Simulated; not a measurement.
# How long does CCSD(T) take for C6H3FN2?

C6H3FN2 (SMILES N#Cc1cccc(F)n1) has 12 atoms, and is taken here as neutral and with spin multiplicity 1. A run at the CCSD(T)/def2-SVP level (141 basis functions) needed 38 s, on 2 threads of an Intel Xeon Platinum 8488C (Sapphire Rapids). Every run below took under a minute.

Neighbour distances: C–F 1.32 Å, C–N 1.16 to 1.34 Å, C–C 1.39 to 1.44 Å, C–H 1.09 Å. Single points, computed with an electronic-structure code. Each run used 2 threads of an Intel Xeon Platinum 8488C (Sapphire Rapids).

| Method | Basis | Energy (hartree) | Correlation energy (hartree) | Wall time | Notes |
| --- | --- | --- | --- | --- | --- |
| MP2 | def2-TZVPP (321 functions) | −438.98804 | −1.54224 | 16 s | 9 frozen orbitals |
| CCSD(T) | def2-SVP (141 functions) | −438.27198 | −1.33200 | 38 s | 9 frozen orbitals |

No cost ratio is given, since the runs differ in settings.

Another geometry was used too. Neighbour distances: C–F 1.33 Å, C–N 1.14 to 1.33 Å, C–C 1.38 to 1.42 Å, C–H 1.08 Å. Single point, run with an electronic-structure code. Settings: def2-SVP (141 functions); no search from other starts. r²SCAN-D4 took 2.6 s on 2 threads of an Intel Xeon Platinum 8488C (Sapphire Rapids). Result: energy −439.20562 hartree, HOMO–LUMO gap 4.37 eV.

The CCSD(T)/def2-SVP run was launched with `dft run input.yaml --threads 2 --pin off --max-ram 5220MiB --events-out events.jsonl --progress --plain --runs-dir runs`.

Each time is the wall time of a single run on a shared host, where other jobs can slow it. The program was a development build of December 2026, and later builds may differ in speed. Unless noted, its times include a search for a lower state from other starts. The results hold for the settings shown, and need not be converged.
